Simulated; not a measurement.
# What r²SCAN and CCSD(T) cost for C4H7NO3

C4H7NO3 (SMILES CC(OC=O)C(N)=O) has 15 atoms, and is taken here as neutral and with spin multiplicity 1. A run at the CCSD(T)/def2-SVP level (147 basis functions) took 62 s, on 4 threads of an Arm Neoverse V1. Every run below took under five minutes.

Neighbour distances include: C–O 1.21 to 1.46 Å, C–N 1.36 Å, C–C 1.51 to 1.55 Å, N–H 1.01 to 1.02 Å. Single points, computed with an electronic-structure code. Each run used 4 threads of an Arm Neoverse V1.
- MP2 (def2-TZVPP, 346 functions; 8 frozen orbitals): 18 s; energy −436.34568 hartree, correlation energy −1.55536 hartree
- CCSD(T) (def2-SVP, 147 functions; 8 frozen orbitals): 62 s; energy −435.61782 hartree, correlation energy −1.33765 hartree

No cost ratio is given, since the runs differ in settings.

Another geometry was used too. Neighbour distances include: C–O 1.20 to 1.44 Å, C–N 1.35 Å, C–C 1.52 to 1.55 Å, N–H 1.01 Å. Single point, computed with an electronic-structure code. Settings: def2-SVP (147 functions); no search from other starts. r²SCAN-D4 took 2.6 s on 4 threads of an Arm Neoverse V1. Result: energy −436.53560 hartree.

The CCSD(T)/def2-SVP run was launched with `dft run input.yaml --threads 4 --pin off --max-ram 7830MiB --events-out events.jsonl --progress --plain --runs-dir runs`.

Times are wall-clock times, each measured once on a shared host, where other jobs can slow it. The times of the program are those of a development build of December 2026. Unless noted, its times include a search for a lower state from other starts. The results hold for the settings shown, and need not be converged.
